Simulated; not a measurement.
# What PBEsol and r²SCAN cost for Tl3Ga2

The system is a crystal of composition Tl3Ga2. A relaxation of cell and atoms at the r²SCAN level (5 atoms, 6×6×6 k mesh) took 2.7 min, on 1 thread of a virtual AMD Turin (Zen 5). Every run below took under five minutes.

Starting cell: 5 atoms, space group R-3m, edges of 5.508 Å, angles of 48.9°, 17.42 Å³ per atom. Relaxation of cell and atoms, computed with an electronic-structure code. Settings: plane waves to 500 eV with PAW; a 6×6×6 k mesh; no spin polarisation. r²SCAN took 2.7 min on 1 thread of a virtual AMD Turin (Zen 5). Result: relaxed volume 25.83 Å³/atom, no gap.

Starting cell: 5 atoms, space group R-3m, edges of 5.470 Å, angles of 49°, 17.15 Å³ per atom. Relaxation of cell and atoms, run with an electronic-structure code. Settings: plane waves to 420 eV with PAW; a 6×6×6 k mesh; no spin polarisation. PBEsol took 64 s on 1 thread of an Arm Neoverse V2. Result: relaxed volume 24.79 Å³/atom, no gap.

The r²SCAN run was launched with `dft run input.yaml --threads 1 --pin off --max-ram 2560MiB --backend cpu --events-out ev --progress --plain --runs-dir out`.

Each time is the wall time of a single run on a shared host, where other jobs can slow it. The program was a development build of December 2026, and later builds may differ in speed. Results belong to these settings; their convergence is not shown here.
